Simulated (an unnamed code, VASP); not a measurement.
# What r²SCAN cost for PtAg2S3

The system is a crystal of composition PtAg2S3. A relaxation of cell and atoms at the r²SCAN+rVV10 level (6 atoms, 10×10×10 k mesh) took 4.9 min in the unnamed code, on 2 threads of an Arm Neoverse V1.

Starting cell: 6 atoms, space group Immm, edges of 8.117 Å, angles of 160.5°, 145.8° and 39.7°, 16.72 Å³ per atom. Relaxation of cell and atoms, run with the unnamed code. Settings: plane waves to 500 eV with PAW; a 10×10×10 k mesh; no spin polarisation. r²SCAN+rVV10 took 4.9 min on 2 threads of an Arm Neoverse V1. Result: relaxed volume 17.21 Å³/atom, no gap.

The cell is the same as at the start above. Single point with forces, stress and fields on a grid, run with VASP 6.6.1. Settings: plane waves to 500 eV with PAW (Ag, Pt, S); an 8×8×8 k mesh; no spin polarisation; PBEsol. Result: no gap, pressure −0.1 GPa.

The r²SCAN+rVV10 run was launched with `dft run input.yaml --threads 2 --pin off --max-ram 2211MiB --backend cpu --events-out ev --progress --plain --runs-dir out`.

Times are wall-clock times, each measured once on a shared host, where other jobs can slow it. The unnamed code was a development build of December 2026, and later builds may differ in speed. Results belong to these settings; their convergence is not shown here.
